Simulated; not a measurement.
C2H6OSn at 11 levels of theory: results, times and hardware

C2H6OSn has 10 atoms, and is taken here as neutral and with spin multiplicity 1. A run at the CCSD(T)/def2-TZVPP level (227 basis functions) needed 93 s, on 4 threads of an Intel Xeon Platinum 8488C (Sapphire Rapids).

Neighbour distances include: Sn–C 2.52 Å, C–O 1.33 Å, C–C 1.36 Å, Sn–H 1.78 Å. Single points, run with an electronic-structure code. Settings: core potential. Each one ran with 4 threads of an Intel Xeon Platinum 8488C (Sapphire Rapids).

Method     Basis                       Energy (hartree)  Correlation energy (hartree)  HOMO–LUMO gap (eV)  Dipole (D)  Wall time  Notes
LDA        def2-TZVPP (227 functions)  −367.73080        –                             2.90                –           1.7 s
revPBE-D4  def2-TZVPP (227 functions)  −369.38377        –                             2.98                –           2.6 s
B97M-V     def2-TZVPP (227 functions)  −369.34005        –                             3.21                –           7.5 s
r²SCAN-D4  def2-TZVPP (227 functions)  −369.35485        –                             3.31                2.85        4.9 s      also forces
HSE06-D4   def2-TZVPP (227 functions)  −369.17973        –                             3.88                –           3.9 s
PBE0-D4    def2-TZVPP (227 functions)  −369.18998        –                             4.62                –           3.1 s
ωB97X-V    def2-TZVPP (227 functions)  −369.28426        –                             8.61                –           5.5 s
B2PLYP     def2-TZVPP (227 functions)  −369.02269        –                             –                   –           7.0 s      7 frozen orbitals
MP2        def2-QZVPP (433 functions)  −368.61393        −1.15938                      –                   –           27 s       7 frozen orbitals
RPA@PBE    def2-TZVPP (227 functions)  −368.79967        −1.40957                      –                   –           7.5 s      7 frozen orbitals
CCSD(T)    def2-TZVPP (227 functions)  −368.40847        −0.96264                      –                   –           93 s       7 frozen orbitals

With matching settings and hardware, B2PLYP/def2-TZVPP took about 4.2 times as long as LDA/def2-TZVPP, RPA@PBE/def2-TZVPP about 4.5 times and CCSD(T)/def2-TZVPP about 56 times. No ratio to LDA/def2-TZVPP is drawn for r²SCAN-D4/def2-TZVPP or MP2/def2-QZVPP, since the runs differ in settings.

Each time is the wall time of a single run on a host shared with other jobs, which makes it rough. The program was a development build of December 2026, and later builds may differ in speed. Unless noted, its times include a search for a lower state from other starts. Results belong to these settings; their convergence is not shown here.
